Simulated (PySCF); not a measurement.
# The cost of calculations on C6H11O2

C6H11O2 (SMILES CCCC=CC([O-])O) has 19 atoms, and is taken here with a charge of −1 and with spin multiplicity 1. A run at the ωB97X-D3(BJ)/ma-def2-SVP level (199 basis functions) needed 14 s in PySCF, on 1 thread of an Arm Neoverse V1. Every run below took under five minutes.

Neighbour distances: C–O 1.30 to 1.50 Å, C–C 1.34 to 1.53 Å, O–H 0.97 Å, C–H 1.10 to 1.14 Å. Single points, run with PySCF 2.14.0 (with in-house routines). Settings: density fitting. Each run used 1 thread of an Arm Neoverse V1.

| Method | Basis | Energy (hartree) | HOMO–LUMO gap (eV) | Wall time | Notes |
| --- | --- | --- | --- | --- | --- |
| PBE-D3(BJ) | def2-SVPD (254 functions) | −385.08910 | 3.75 | 17 s | continuum solvent, N,N-dimethylformamide |
| M06-L | aug-cc-pVDZ (283 functions) | −385.79115 | 4.03 | 68 s | continuum solvent, benzonitrile |
| ωB97X-D3(BJ) | ma-def2-SVP (199 functions) | −385.59655 | 7.45 | 14 s |  |

No ratio to PBE-D3(BJ)/def2-SVPD is drawn for M06-L/aug-cc-pVDZ or ωB97X-D3(BJ)/ma-def2-SVP, since the runs differ in settings.

Times are wall-clock times, each measured once on a host shared with other jobs, which makes it rough. The results hold for the settings shown, and need not be converged.
